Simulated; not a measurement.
# The cost of calculations on C12H26Se

C12H26Se has 39 atoms, and is taken here with a charge of +1 and with spin multiplicity 2. A run at the HSE06-D4/def2-TZVP level (576 basis functions) needed 7.5 s, on one NVIDIA H100 GPU and 2 threads of an AMD EPYC 7R13 (Zen 3), building on an earlier run.

Neighbour distances: C–Se 1.98 Å, C–C 1.53 to 1.54 Å, Se–H 1.49 Å, C–H 1.11 Å. Single points, run with an electronic-structure code. Settings: def2-TZVP (576 functions); unrestricted; no search from other starts; density fitting. Each run used one NVIDIA H100 GPU and 2 threads of an AMD EPYC 7R13 (Zen 3).
- PBE-D4 (started from an earlier run): 8.5 s; energy −2873.35717 hartree
- HSE06-D4 (started from an earlier run): 7.5 s; energy −2873.47815 hartree
- PBE0-D4: 10 s; energy −2873.50466 hartree

No ratio to PBE-D4 is drawn for HSE06-D4 or PBE0-D4, because of different settings or a start from an earlier run.

The HSE06-D4 run was launched with `dft run in.yaml --threads 2 --pin off --events-out ev --progress --plain --max-ram 22528MiB --backend cuda --devices 0, --max-vram 18GiB`.

Times are wall-clock times, each measured once on a host shared with other jobs, which makes it rough. Other jobs may have used the GPU too. The times of the program are those of a development build of December 2026. Results belong to these settings; their convergence is not shown here.
